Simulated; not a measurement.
How long does HSE06 take for ZnGa63As64?

The system is a supercell of composition ZnGa63As64 with a charge of +1 per cell. A run at the HSE06 level (128 atoms, 1×1×1 shifted k mesh) took 6.5 min, on one NVIDIA GB200 GPU and 8 threads of an Arm Neoverse V2. Every run below took under ten minutes.

Cell: 128 atoms, edges of 16.009 Å, angles of 60°, 22.67 Å³ per atom. Single points with forces, populations and analysis of states, computed with an electronic-structure code. Settings: a 1×1×1 shifted k mesh; no spin polarisation; symmetry off. Each one ran with one NVIDIA GB200 GPU and 8 threads of an Arm Neoverse V2.

Method  Basis        Gap (eV)  Largest force (eV/Å)  Wall time
r²SCAN  PAW, 500 eV  none      0.119                 17 s
HSE06   PAW, 420 eV  –         0.222                 6.5 min

No cost ratio is given, since the runs differ in settings. At one k point in this cell, the results of HSE06 may be off.

The HSE06 run was launched with:
    dft run in.yaml --threads 8 --pin off --max-ram 118750MiB --runs-dir r --events-out ev --progress --plain --backend cuda --devices 0, --max-vram 170GiB

Each time is the wall time of a single run on a shared host, where other jobs can slow it. Other jobs may have used the GPU too. The times of the program are those of a development build of December 2026. The 1×1×1 mesh is coarse, and a denser one would cost more. The results hold for the settings shown, and need not be converged.
